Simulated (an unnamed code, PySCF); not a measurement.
# What BP86 and PBE0 cost for C4H7

C4H7 (SMILES C=C([CH2+])C) has 11 atoms, and is taken here with a charge of +1 and with spin multiplicity 1. A run at the PBE0-D3(BJ)/def2-TZVP level (166 basis functions) finished in 8.7 s in PySCF, on 1 thread of an Arm Neoverse N1.

Neighbour distances: C–C 1.39 to 1.50 Å, C–H 1.10 Å. Single points, computed with PySCF 2.14.0 (with in-house routines). Settings: def2-TZVP (166 functions); density fitting. Each one ran with 1 thread of an Arm Neoverse N1.
- BP86-D3(BJ): 16 s; energy −156.34873 hartree, HOMO–LUMO gap 2.69 eV
- PBE0-D3(BJ): 8.7 s; energy −156.14926 hartree, HOMO–LUMO gap 4.74 eV
- ωB97X-D3(BJ): 9.3 s; energy −156.42614 hartree, HOMO–LUMO gap 9.25 eV

At the same numerical settings on the same kind of machine, PBE0-D3(BJ) took about 0.53 times as long as BP86-D3(BJ). A ratio under one can come from fewer iterations or a quieter host.

Neighbour distances at the start: C–C 1.39 to 1.49 Å, C–H 1.08 to 1.09 Å. Geometry optimisation, run with the unnamed code. Settings: 6-31G* (74 functions), r²SCAN. Result: energy −156.18030 hartree.

The r²SCAN/6-31G* run was launched with `dft run input.yaml --threads 1 --pin off --max-ram 2048MiB --backend cpu --events-out ev --progress --plain --runs-dir out`.

Each time is the wall time of a single run on a shared host, where other jobs can slow it. The unnamed code was a development build of December 2026. Results belong to these settings; their convergence is not shown here.
